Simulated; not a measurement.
# CaCH2O3Cl at 2 levels of theory: results, times and hardware

The system is a crystal of composition CaCH2O3Cl. A run at the r²SCAN level (16 atoms, 6×6×6 k mesh) took 66 s, on 1 thread of an Intel Xeon 6975P-C (Granite Rapids). Every run below took under five minutes.

Cell: 16 atoms, space group C2/m, edges of 6.188, 6.188 and 7.102 Å, angles of 121.4°, 121.4° and 74.6°, 12.39 Å³ per atom. Single points with forces, stress, populations and field gradients, run with an electronic-structure code. Settings: a 6×6×6 k mesh; no spin polarisation. Hardware for each run: 1 thread of an Intel Xeon 6975P-C (Granite Rapids).

| Method | Basis | Gap (eV) | Pressure (GPa) | Largest force (eV/Å) | Wall time |
| --- | --- | --- | --- | --- | --- |
| PBE | PAW, 420 eV | 3.59 | −0.3 | 0.175 | 35 s |
| r²SCAN | PAW, 500 eV | 4.02 | −3.3 | 0.668 | 66 s |

No cost ratio is given, since the runs differ in settings.

The r²SCAN run was launched with `dft run input.yaml --threads 1 --pin off --max-ram 2560MiB --backend cpu --events-out ev --progress --plain --runs-dir out`.

Each time is the wall time of a single run on a shared host, where other jobs can slow it. The times of the program are those of a development build of December 2026. Gaps are read on the k mesh, which can miss the band edges. The results hold for the settings shown, and need not be converged.
